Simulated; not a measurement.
# PbH2O2: results and run times by method

PbH2O2 has 5 atoms, and is taken here with a charge of +1 and with spin multiplicity 2. A run at the CCSD(T)/def2-TZVPP level (140 basis functions) needed 61 s, on 4 threads of an Arm Neoverse V1, building on an earlier run. Every run below took under five minutes.

Neighbour distances: Pb–O 2.07 to 2.09 Å, O–H 0.96 Å. Single points, run with an electronic-structure code. Settings: unrestricted; core potential. Each one ran with 4 threads of an Arm Neoverse V1.
- PBE-D4 (def2-TZVP, 124 functions; no search from other starts; started from an earlier run): 2.6 s; energy −344.16933 hartree
- r²SCAN-D4 (def2-TZVP, 124 functions; no search from other starts; started from an earlier run): 6.0 s; energy −344.30258 hartree
- PBE0-D4 (def2-TZVP, 124 functions): 4.9 s; energy −344.11689 hartree
- CCSD(T) (def2-TZVPP, 140 functions; 6 frozen orbitals; no search from other starts; started from an earlier run): 61 s; energy −343.35229 hartree, correlation energy −0.84982 hartree

No ratio to PBE-D4/def2-TZVP is drawn for r²SCAN-D4/def2-TZVP, PBE0-D4/def2-TZVP or CCSD(T)/def2-TZVPP, because of different settings or a start from an earlier run. The T1 diagnostic reaches 0.050, so coupled cluster is less dependable here than usual.

The CCSD(T)/def2-TZVPP run was launched with `dft run in.yaml --threads 4 --pin off --events-out ev --progress --plain --max-ram 3916MiB`.

Times are wall-clock times, each measured once on a host shared with other jobs, which makes it rough. The program was a development build of December 2026, and later builds may differ in speed. Unless noted, its times include a search for a lower state from other starts. Results belong to these settings; their convergence is not shown here.
